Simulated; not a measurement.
# Timings for BSiOF: r²SCAN, PBE0 and more

BSiOF (SMILES O=B[Si]F) has 4 atoms, and is taken here as neutral and with spin multiplicity 3, which need not be its ground state. A run at the PBE0/def2-TZVPD level (160 basis functions) took 15 s, on 1 thread of an Intel Xeon at 2.5 GHz (Skylake/Cascade Lake). Every run below took under a minute.

Neighbour distances: Si–F 1.64 Å, B–Si 1.86 Å, B–O 1.20 Å. Single points, computed with an electronic-structure code. Settings: unrestricted. Each one ran with 1 thread of an Intel Xeon at 2.5 GHz (Skylake/Cascade Lake).

| Method | Basis | Energy (hartree) | Wall time | Notes |
| --- | --- | --- | --- | --- |
| r²SCAN-D4 | def2-SVP (60 functions) | −489.03865 | 4.5 s | no search from other starts |
| HF | STO-3G (24 functions) | −481.83096 | 0.73 s |  |

No ratio is drawn from the two times, since the runs differ in settings.

Another geometry was used too. Neighbour distances: Si–F 1.63 Å, B–Si 2.09 Å, B–O 1.21 Å. Single point, computed with an electronic-structure code. Settings: def2-TZVPD (160 functions); unrestricted. PBE0 took 15 s on 1 thread of an Intel Xeon at 2.5 GHz (Skylake/Cascade Lake). Result: energy −489.16312 hartree.

The PBE0/def2-TZVPD run was launched with `dft run input.yaml --threads 1 --pin off --max-ram 2610MiB --events-out events.jsonl --progress --plain --runs-dir runs`.

Times are wall-clock times, each measured once on a shared host, where other jobs can slow it. The times of the program are those of a development build of December 2026. Unless noted, its times include a search for a lower state from other starts. The results hold for the settings shown, and need not be converged.
